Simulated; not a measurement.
What PBEsol and r²SCAN cost for K2MgF4

The system is a crystal of composition K2MgF4. A relaxation of cell and atoms at the r²SCAN+rVV10 level (7 atoms, 4×4×6 k mesh) took 29 s, on 4 threads of an Arm Neoverse V1. Every run below took under five minutes.

Starting cell: 7 atoms, space group P4/mmm, edges of 6.206, 6.206 and 3.417 Å, angles of 90°, 18.80 Å³ per atom. Relaxation of cell and atoms, computed with an electronic-structure code. Settings: plane waves to 500 eV with PAW; a 4×4×6 k mesh; no spin polarisation. r²SCAN+rVV10 took 29 s on 4 threads of an Arm Neoverse V1. Result: relaxed volume 18.28 Å³/atom, gap 5.45 eV.

Starting cell: 7 atoms, space group P1, edges of 6.153, 6.116 and 3.438 Å, angles of 89.1°, 90.3° and 89.7°, 18.48 Å³ per atom. Relaxation of cell and atoms, run with an electronic-structure code. Further output: fields on a grid. Settings: plane waves to 420 eV with PAW; a 4×4×6 k mesh; no spin polarisation. PBEsol took 3.2 min on 4 threads of an Arm Neoverse V1. Result: relaxed volume 18.61 Å³/atom, gap 5.80 eV.

The r²SCAN+rVV10 run was launched with:
    dft run input.yaml --threads 4 --pin off --max-ram 4608MiB --backend cpu --events-out ev --progress --plain --runs-dir out

Each time is the wall time of a single run on a host shared with other jobs, which makes it rough. The times of the program are those of a development build of December 2026. Gaps are read on the k mesh, which can miss the band edges. The results hold for the settings shown, and need not be converged.
